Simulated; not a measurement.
Rb2NaRhF6: results and run times by method

The system is a crystal of composition Rb2NaRhF6. A run at the PBE0 level (10 atoms, 4×4×4 k mesh) finished in 22 s, on 4 threads of an AMD EPYC 9R45 (Zen 5). Every run below took under five minutes.

Starting cell: 10 atoms, space group Fm-3m, edges of 6.005 Å, angles of 60°, 15.31 Å³ per atom. Relaxations of cell and atoms, run with an electronic-structure code. Settings: a 6×6×6 k mesh; no spin polarisation.

Method  Basis                         Relaxed volume (Å³/atom)  Gap (eV)  Wall time  Hardware
PBE     PAW, 420 eV                   16.18                     1.89      67 s       1 thread, Arm Neoverse V1
r²SCAN  PAW (an earlier set), 500 eV  15.19                     2.60      6.3 s      4 threads, AMD EPYC 9R45 (Zen 5)

No cost ratio is given, since the runs differ in hardware and settings.

Another cell: 10 atoms, space group Fm-3m, edges of 5.989 Å, angles of 60°, 15.19 Å³ per atom. Single point with forces, stress, DOS, Bader charges, populations and fields on a grid, run with an electronic-structure code. Settings: plane waves to 420 eV with PAW (an earlier set); a 4×4×4 k mesh; no spin polarisation. PBE0 took 22 s on 4 threads of an AMD EPYC 9R45 (Zen 5). Result: gap 5.29 eV, pressure 0.5 GPa, largest force 0.271 eV/Å.

The PBE0 run was launched with:
    dft run input.yaml --threads 4 --pin off --max-ram 10240MiB --backend cpu --events-out ev --progress --plain --runs-dir out

Each time is the wall time of a single run on a shared host, where other jobs can slow it. The program was a development build of December 2026, and later builds may differ in speed. Gaps are read on the k mesh, which can miss the band edges. Results belong to these settings; their convergence is not shown here.
